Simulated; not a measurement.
# Ba11: results and run times by method

The system is a slab of composition Ba11. A run at the r²SCAN level (11 atoms, 6×9×1 k mesh) took 2.9 min, on 2 threads of an Intel Xeon at 2.3 GHz. Every run below took under five minutes.

Starting cell: 11 atoms, edges of 6.726, 4.119 and 39.417 Å, angles of 90°. Relaxation of the atoms, run with an electronic-structure code. Settings: plane waves to 420 eV with PAW; a 6×10×1 k mesh; no spin polarisation. LDA took 4.0 min on 2 threads of an Intel Xeon at 2.3 GHz. Result: no gap.

Another structure of this composition: 11 atoms, edges of 7.160, 4.385 and 40.669 Å, angles of 90°. Single point with forces, run with an electronic-structure code. Settings: plane waves to 500 eV with PAW; a 6×9×1 k mesh; no spin polarisation. r²SCAN took 2.9 min on 2 threads of an Intel Xeon at 2.3 GHz. Result: no gap, largest force 0.143 eV/Å.

The r²SCAN run was launched with `dft run input.yaml --threads 2 --pin off --max-ram 4096MiB --backend cpu --events-out ev --progress --plain --runs-dir out`.

Each time is the wall time of a single run on a shared host, where other jobs can slow it. The program was a development build of December 2026, and later builds may differ in speed. The results hold for the settings shown, and need not be converged.
